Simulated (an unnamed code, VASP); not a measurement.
# What HSE06 cost for Ga9Si14As9

The system is an interface cell of composition Ga9Si14As9. A run at the HSE06 level (32 atoms, 4×3×1 k mesh) took 37 s in the unnamed code, on one NVIDIA GB300 GPU and 8 threads of an Arm Neoverse V2.

Cell: 32 atoms, edges of 3.842, 5.433 and 31.921 Å, angles of 90°. Single point with forces, populations and analysis of states, run with the unnamed code. Settings: plane waves to 420 eV with PAW; a 4×3×1 k mesh; no spin polarisation. HSE06 took 37 s on one NVIDIA GB300 GPU and 8 threads of an Arm Neoverse V2. Result: gap 1.04 eV, largest force 0.100 eV/Å.

The cell is the same as above. Single point with forces and stress, run with VASP 6.6.1. Settings: plane waves to 400 eV with PAW (As, Ga_d, Si); a 6×4×1 k mesh; no spin polarisation; PBEsol with 1 MPI rank on an Intel Xeon (Emerald Rapids). Result: gap 0.34 eV, largest force 0.031 eV/Å.

The HSE06 run was launched with `dft run in.yaml --threads 8 --pin off --max-ram 118750MiB --runs-dir r --events-out ev --progress --plain --backend cuda --devices 0,`.

Each time is the wall time of a single run on a shared host, where other jobs can slow it. Other jobs may have used the GPU too. The unnamed code was a development build of December 2026, and later builds may differ in speed. Gaps lie between the cell's highest filled and lowest empty level on the k mesh. The results hold for the settings shown, and need not be converged.
